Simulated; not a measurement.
# What PBE and CCSD(T) cost for InSn3

InSn3 has 4 atoms, and is taken here as neutral and with spin multiplicity 2. A run at the CCSD(T)/def2-SVP level (104 basis functions) took 52 s, on 4 threads of an Arm Neoverse V2, building on an earlier run. Every run below took under a minute.

Neighbour distances: Sn–Sn 2.80 Å, In–Sn 2.91 Å. Single points, computed with an electronic-structure code. Settings: unrestricted; no search from other starts; core potential; started from an earlier run. Hardware for each run: 4 threads of an Arm Neoverse V2.
- LDA (def2-TZVP, 200 functions): 2.2 s; energy −831.84897 hartree
- PBE-D4 (def2-TZVP, 200 functions; also forces): 4.5 s; energy −833.16080 hartree, dipole 0.90 D
- r²SCAN-D4 (def2-TZVP, 200 functions): 34 s; energy −833.45154 hartree
- PBE0-D4 (def2-TZVP, 200 functions): 22 s; energy −833.16256 hartree
- PBE-QIDH (def2-TZVP, 200 functions; 16 frozen orbitals): 23 s; energy −832.34092 hartree
- CCSD(T) (def2-SVP, 104 functions; 16 frozen orbitals): 52 s; energy −829.73047 hartree, correlation energy −0.40899 hartree

No ratio to PBE-D4/def2-TZVP is drawn for the higher levels, since the runs differ in settings. ⟨S²⟩ of the unrestricted determinant reaches 1.96, against 0.75 for a pure spin state. The T1 diagnostic reaches 0.053, so coupled cluster is less dependable here than usual.

The CCSD(T)/def2-SVP run was launched with `dft run in.yaml --threads 4 --pin off --events-out ev --progress --plain --max-ram 4787MiB`.

Each time is the wall time of a single run on a host shared with other jobs, which makes it rough. The program was a development build of December 2026, and later builds may differ in speed. The results hold for the settings shown, and need not be converged.
